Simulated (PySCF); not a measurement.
# What PBE and PBE0 cost for C7F5N

C7F5N (SMILES N#Cc1c(F)c(F)c(F)c(F)c1F) has 13 atoms, and is taken here as neutral and with spin multiplicity 1. An NMR calculation at the PBE0/pcSseg-1 level (221 basis functions) finished in 29 s in PySCF, on 2 threads of an Intel Xeon Platinum 8488C (Sapphire Rapids).

Neighbour distances: C–F 1.31 to 1.32 Å, C–N 1.16 Å, C–C 1.39 to 1.42 Å. NMR calculations, computed with PySCF 2.14.0 (with in-house routines). Settings: density fitting. Hardware for each run: 2 threads of an Intel Xeon Platinum 8488C (Sapphire Rapids).
- PBE (pcSseg-2, 468 functions): 94 s; mean C shielding 39.3 ppm, HOMO–LUMO gap 3.93 eV
- PBE0 (pcSseg-1, 221 functions; also field gradients): 29 s; mean C shielding 47.3 ppm, HOMO–LUMO gap 5.92 eV

No cost ratio is given, since the runs differ in settings.

Each time is the wall time of a single run on a shared host, where other jobs can slow it. The results hold for the settings shown, and need not be converged.
